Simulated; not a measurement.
# The cost of calculations on ZnN2H3SF

ZnN2H3SF has 8 atoms, and is taken here as neutral and with spin multiplicity 1. A run at the CCSD(T)/def2-SVP level (106 basis functions) took 19 s, on 2 threads of an Arm Neoverse V1. Every run below took under a minute.

Neighbour distances include: Zn–S 2.76 Å, Zn–F 1.75 Å, Zn–N 1.90 to 2.31 Å, N–S 1.69 to 1.77 Å. Single points, computed with an electronic-structure code. Hardware for each run: 2 threads of an Arm Neoverse V1.

| Method | Basis | Energy (hartree) | Correlation energy (hartree) | HOMO–LUMO gap (eV) | Dipole (D) | Wall time | Notes |
| --- | --- | --- | --- | --- | --- | --- | --- |
| PBE0 | def2-TZVPD (238 functions) | −2388.26479 | – | 5.51 | 3.41 | 12 s | also forces |
| MP2 | def2-TZVPP (241 functions) | −2387.22516 | −1.68896 | – | – | 7.5 s | 13 frozen orbitals |
| CCSD(T) | def2-SVP (106 functions) | −2385.94114 | −1.05899 | – | – | 19 s | 13 frozen orbitals |

No ratio to PBE0/def2-TZVPD is drawn for MP2/def2-TZVPP or CCSD(T)/def2-SVP, since the runs differ in settings.

Another geometry was used too. Neighbour distances include: Zn–S 2.74 Å, Zn–F 1.71 Å, Zn–N 1.89 to 2.26 Å, N–S 1.66 to 1.78 Å. Single point, run with an electronic-structure code. Settings: def2-SVP (106 functions); no search from other starts. r²SCAN-D4 took 2.5 s on 2 threads of an Arm Neoverse V1. Result: energy −2388.04341 hartree.

The CCSD(T)/def2-SVP run was launched with `dft run input.yaml --threads 2 --pin off --max-ram 4350MiB --events-out events.jsonl --progress --plain --runs-dir runs`.

Each time is the wall time of a single run on a shared host, where other jobs can slow it. The program was a development build of December 2026, and later builds may differ in speed. Unless noted, its times include a search for a lower state from other starts. The results hold for the settings shown, and need not be converged.
